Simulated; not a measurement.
Timings for C3H7BN2: PBE, CCSD(T) and more

C3H7BN2 (SMILES CBC(N)C#N) has 13 atoms, and is taken here as neutral and with spin multiplicity 1. A run at the CCSD(T)/def2-TZVPP level (284 basis functions) needed 4.3 min, on 4 threads of an Arm Neoverse V2. Every run below took under five minutes.

Neighbour distances include: C–N 1.15 to 1.45 Å, C–C 1.46 Å, B–C 1.54 to 1.58 Å, N–H 1.01 Å. Single points, computed with an electronic-structure code. Hardware for each run: 4 threads of an Arm Neoverse V2.

Method     Basis                       Energy (hartree)  Correlation energy (hartree)  HOMO–LUMO gap (eV)  Dipole (D)  Wall time  Notes
PBE-D4     def2-TZVPP (284 functions)  −252.62537        –                             3.63                4.25        2.6 s      also forces
r²SCAN-D4  def2-TZVPP (284 functions)  −252.80015        –                             4.36                4.38        4.9 s      also forces
PBE0-D4    def2-TZVPP (284 functions)  −252.64872        –                             6.16                –           2.8 s
ωB97M-V    def2-TZVPP (284 functions)  −252.84655        –                             10.53               4.37        11 s       also forces
ωB97X-V    def2-TZVPP (284 functions)  −252.87825        –                             10.88               –           8.0 s
B2PLYP     def2-TZVPP (284 functions)  −252.73582        –                             –                   –           6.0 s      6 frozen orbitals
MP2        def2-QZVPP (552 functions)  −252.40607        −1.05513                      –                   –           29 s       6 frozen orbitals
CCSD(T)    def2-TZVPP (284 functions)  −252.41354        −1.07375                      –                   –           4.3 min    6 frozen orbitals

With matching settings and hardware, r²SCAN-D4/def2-TZVPP took about 1.9 times as long as PBE-D4/def2-TZVPP, and ωB97M-V/def2-TZVPP about 4.2 times. No ratio to PBE-D4/def2-TZVPP is drawn for the other higher levels, since the runs differ in settings.

The CCSD(T)/def2-TZVPP run was launched with:
    dft run in.yaml --threads 4 --pin off --events-out ev --progress --plain --max-ram 10444MiB

Each time is the wall time of a single run on a host shared with other jobs, which makes it rough. The times of the program are those of a development build of December 2026. Unless noted, its times include a search for a lower state from other starts. The results hold for the settings shown, and need not be converged.
